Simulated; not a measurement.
# How long does PBE0 take for In3Sn3?

In3Sn3 has 6 atoms, and is taken here with a charge of −1 and with spin multiplicity 1. A run at the PBE0-D4/def2-TZVPD level (336 basis functions) finished in 21 s, on 4 threads of an Intel Xeon Platinum 8259CL (Cascade Lake), building on an earlier run. Every run below took under a minute.

Neighbour distances: Sn–Sn 2.95 Å, In–Sn 2.87 to 3.40 Å, In–In 2.80 to 2.87 Å. Single points, run with an electronic-structure code. Settings: def2-TZVPD (336 functions); no search from other starts; core potential; started from an earlier run. Hardware for each run: 4 threads of an Intel Xeon Platinum 8259CL (Cascade Lake).
- PBE-D4 (also forces): 9.5 s; energy −1213.65509 hartree, HOMO–LUMO gap 0.98 eV
- r²SCAN-D4: 14 s; energy −1214.07658 hartree, HOMO–LUMO gap 1.13 eV
- PBE0-D4: 21 s; energy −1213.65074 hartree, HOMO–LUMO gap 2.11 eV

No ratio to PBE-D4 is drawn for r²SCAN-D4 or PBE0-D4, since the runs differ in settings.

The PBE0-D4 run was launched with `dft run in.yaml --threads 4 --pin off --events-out ev --progress --plain --max-ram 6963MiB`.

Times are wall-clock times, each measured once on a host shared with other jobs, which makes it rough. The program was a development build of December 2026, and later builds may differ in speed. The results hold for the settings shown, and need not be converged.
